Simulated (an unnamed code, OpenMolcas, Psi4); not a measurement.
C2H3In: results and run times by method

C2H3In (SMILES C#[C][InH2]) has 6 atoms, and is taken here as neutral and with spin multiplicity 3, which need not be its ground state. A run at the CCSD(T)/def2-SVPD level (96 basis functions) needed 2.5 min in the unnamed code, on 1 thread of an Arm Neoverse V2.

Neighbour distances: In–C 2.10 Å, C–C 1.21 Å, In–H 1.71 Å, C–H 1.07 Å. Single points, computed with the unnamed code. Settings: def2-SVPD (96 functions); unrestricted; core potential. Each run used 1 thread of an Arm Neoverse V2.

Method    Energy (hartree)  Correlation energy (hartree)  Wall time  Notes
PBE       −267.73175        –                             22 s
revPBE    −267.86969        –                             22 s
r²SCAN    −267.85424        –                             45 s
HF        −266.39176        –                             20 s
B3LYP     −267.90083        –                             19 s
HSE06     −267.72002        –                             26 s
ωB97X     −267.82517        –                             2.7 min
PBE-QIDH  −267.40565        –                             43 s       6 frozen orbitals
MP2       −266.70429        −0.31253                      23 s       6 frozen orbitals
RPA@PBE   −266.95132        −0.63675                      35 s       6 frozen orbitals
CCSD(T)   −266.76193        −0.37017                      2.5 min    6 frozen orbitals

No ratio to PBE is drawn for the higher levels, because of different settings or searches for a lower state. MP2 gives 84 % of the correlation energy of CCSD(T).

The geometry is the same as above. Single points, run with Psi4 1.11. Settings: def2-SVPD (96 functions); unrestricted; core potential.

Method  Energy (hartree)  Correlation energy (hartree)  Dipole (D)  Notes
PBE     −267.73175        –                             1.37
r²SCAN  −267.85441        –                             1.67
HF      −266.35829        –                             1.33
HSE06   −267.73257        –                             1.72
B2PLYP  −267.45229        –                             –           6 frozen orbitals; density fitting for correlation
MP2     −266.70602        −0.34773                      –           6 frozen orbitals
MP3     −266.72682        −0.36852                      –           6 frozen orbitals
CCSD    −266.74486        −0.38656                      –           6 frozen orbitals

⟨S²⟩ of the unrestricted determinant reaches 2.21, against 2.00 for a pure spin state. MP2 gives 90 % of the correlation energy of CCSD. The T1 diagnostic reaches 0.053, so coupled cluster is less dependable here than usual.

The geometry is the same as above. Single points, computed with OpenMolcas 26.06. Settings: def2-SVPD (96 functions); unrestricted; core potential. Hardware for each run: 1 thread of an Arm Neoverse V1.

Method  Energy (hartree)  Dipole (D)
PBE     −267.73175        1.37
r²SCAN  −267.85414        1.67
HF      −266.38121        5.38
PBE0    −267.72527        1.64

The CCSD(T) run was launched with:
    dft run molecule.yaml --threads 1 --pin off --max-ram 3480MiB --events-out events.jsonl --progress --plain --runs-dir runs

Each time is the wall time of a single run on a shared host, where other jobs can slow it. The times of the unnamed code are those of a development build of December 2026. Unless noted, its times include a search for a lower state from other starts. The results hold for the settings shown, and need not be converged.
